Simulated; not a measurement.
# Timings for C5H8BrCl: r²SCAN, CCSD(T) and more

C5H8BrCl (SMILES C=C(C)C(Cl)CBr) has 15 atoms, and is taken here as neutral and with spin multiplicity 1. A run at the CCSD(T)/def2-SVP level (160 basis functions) needed 66 s, on 4 threads of an Arm Neoverse V1.

Neighbour distances: C–Br 1.96 Å, C–Cl 1.84 Å, C–C 1.34 to 1.52 Å, C–H 1.09 to 1.10 Å. Single points, computed with an electronic-structure code. Each one ran with 4 threads of an Arm Neoverse V1.

| Method | Basis | Energy (hartree) | Correlation energy (hartree) | Wall time | Notes |
| --- | --- | --- | --- | --- | --- |
| MP2 | def2-TZVPP (357 functions) | −3227.29225 | −1.31275 | 19 s | 19 frozen orbitals |
| CCSD(T) | def2-SVP (160 functions) | −3226.45473 | −1.16230 | 66 s | 19 frozen orbitals |

No ratio is drawn from the two times, since the runs differ in settings.

Another geometry was used too. Neighbour distances: C–Br 1.95 Å, C–Cl 1.81 Å, C–C 1.32 to 1.52 Å, C–H 1.08 to 1.09 Å. Single point, run with an electronic-structure code. Settings: def2-SVP (160 functions); no search from other starts. r²SCAN-D4 took 2.8 s on 4 threads of an Arm Neoverse V1. Result: energy −3228.93392 hartree.

The CCSD(T)/def2-SVP run was launched with `dft run input.yaml --threads 4 --pin off --max-ram 7830MiB --events-out events.jsonl --progress --plain --runs-dir runs`.

Each time is the wall time of a single run on a shared host, where other jobs can slow it. The times of the program are those of a development build of December 2026. Unless noted, its times include a search for a lower state from other starts. The results hold for the settings shown, and need not be converged.
